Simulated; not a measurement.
# Ge2SiH4 at 2 levels of theory: results, times and hardware

Ge2SiH4 (SMILES [SiH2]=[GeH][GeH]) has 7 atoms, and is taken here as neutral and with spin multiplicity 1. A run at the r²SCAN-D4/def2-SVP level (102 basis functions) took 0.91 s, on 2 threads of an Intel Xeon 6975P-C (Granite Rapids). Every run below took under ten seconds.

Neighbour distances: Ge–Ge 2.54 Å, Ge–Si 2.29 Å, Ge–H 1.61 to 1.66 Å, Si–H 1.47 to 1.48 Å. Single points, run with an electronic-structure code. Hardware for each run: 2 threads of an Intel Xeon 6975P-C (Granite Rapids).

| Method | Basis | Energy (hartree) | HOMO–LUMO gap (eV) | Wall time | Notes |
| --- | --- | --- | --- | --- | --- |
| r²SCAN-D4 | def2-SVP (102 functions) | −4445.17981 | 1.57 | 0.91 s | no search from other starts |
| HF | STO-3G (49 functions) | −4391.27730 | – | 0.24 s |  |

No cost ratio is given, since the runs differ in settings.

The r²SCAN-D4/def2-SVP run was launched with `dft run input.yaml --threads 2 --pin off --max-ram 4350MiB --events-out events.jsonl --progress --plain --runs-dir runs`.

Times are wall-clock times, each measured once on a shared host, where other jobs can slow it. The times of the program are those of a development build of December 2026. Unless noted, its times include a search for a lower state from other starts. The results hold for the settings shown, and need not be converged.
